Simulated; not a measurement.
# The cost of calculations on C6H5BO

C6H5BO (SMILES C#CC1=CC=C(O)B1) has 13 atoms, and is taken here as neutral and with spin multiplicity 1. A run at the r²SCAN-D4/def2-SVP level (137 basis functions) needed 5.1 s, on 2 threads of an Intel Xeon at 2.5 GHz (Skylake/Cascade Lake). Every run below took under ten seconds.

Neighbour distances include: C–O 1.36 Å, C–C 1.20 to 1.47 Å, B–C 1.57 to 1.59 Å, O–H 0.96 Å. Single points, computed with an electronic-structure code. Each one ran with 2 threads of an Intel Xeon at 2.5 GHz (Skylake/Cascade Lake).

| Method | Basis | Energy (hartree) | HOMO–LUMO gap (eV) | Wall time | Notes |
| --- | --- | --- | --- | --- | --- |
| r²SCAN-D4 | def2-SVP (137 functions) | −331.14628 | 0.97 | 5.1 s | no search from other starts |
| HF | STO-3G (45 functions) | −325.38729 | – | 1.0 s |  |

No ratio is drawn from the two times, since the runs differ in settings.

The r²SCAN-D4/def2-SVP run was launched with `dft run input.yaml --threads 2 --pin off --max-ram 5220MiB --events-out events.jsonl --progress --plain --runs-dir runs`.

Times are wall-clock times, each measured once on a shared host, where other jobs can slow it. The program was a development build of December 2026, and later builds may differ in speed. Unless noted, its times include a search for a lower state from other starts. The results hold for the settings shown, and need not be converged.
